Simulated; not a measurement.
# Lu2NiO4: results and run times by method

The system is a crystal of composition Lu2NiO4. A run at the r²SCAN level (7 atoms, 8×8×8 k mesh) needed 40 s, on 1 thread of an Arm Neoverse V2. Every run below took under five minutes.

Cell: 7 atoms, space group I4/mmm, edges of 4.802 Å, angles of 113.4°, 113.4° and 101.8°, 12.02 Å³ per atom. Single points with forces and stress, computed with an electronic-structure code. Settings: an 8×8×8 k mesh; no spin polarisation. Each one ran with 1 thread of an Arm Neoverse V2.

| Method | Basis | Gap (eV) | Pressure (GPa) | Largest force (eV/Å) | Wall time | Notes |
| --- | --- | --- | --- | --- | --- | --- |
| PBE | PAW, 420 eV | 1.30 | 0.0 | 0.000 | 2.0 min | also bands on a path, DOS, Bader charges, populations and fields on a grid |
| r²SCAN | PAW, 500 eV | 1.72 | −5.4 | 0.295 | 40 s |  |

No cost ratio is given, since the runs differ in settings.

The r²SCAN run was launched with `dft run input.yaml --threads 1 --pin off --max-ram 2560MiB --backend cpu --events-out ev --progress --plain --runs-dir out`.

Times are wall-clock times, each measured once on a shared host, where other jobs can slow it. The program was a development build of December 2026, and later builds may differ in speed. Gaps are read on the k mesh, which can miss the band edges. Results belong to these settings; their convergence is not shown here.
